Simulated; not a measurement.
What PBE and r²SCAN cost for NiGe

The system is a crystal of composition NiGe. A run at the r²SCAN level (2 atoms, 12×12×16 k mesh) finished in 23 s, on 1 thread of an Arm Neoverse V1. Every run below took under a minute.

Cell: 2 atoms, space group P-6m2, edges of 3.565, 3.565 and 2.645 Å, angles of 90°, 90° and 120°, 14.56 Å³ per atom. Single points with forces and stress, computed with an electronic-structure code. Settings: a 12×12×16 k mesh; no spin polarisation. Each one ran with 1 thread of an Arm Neoverse V1.

Method  Basis        Gap (eV)  Pressure (GPa)  Wall time  Notes
PBE     PAW, 420 eV  none      0.0             45 s       also bands on a path, DOS, Bader charges, populations and fields on a grid
r²SCAN  PAW, 500 eV  none      −4.8            23 s

No ratio is drawn from the two times, since the runs differ in settings.

The r²SCAN run was launched with:
    dft run input.yaml --threads 1 --pin off --max-ram 2560MiB --backend cpu --events-out ev --progress --plain --runs-dir out

Times are wall-clock times, each measured once on a shared host, where other jobs can slow it. The times of the program are those of a development build of December 2026. Results belong to these settings; their convergence is not shown here.
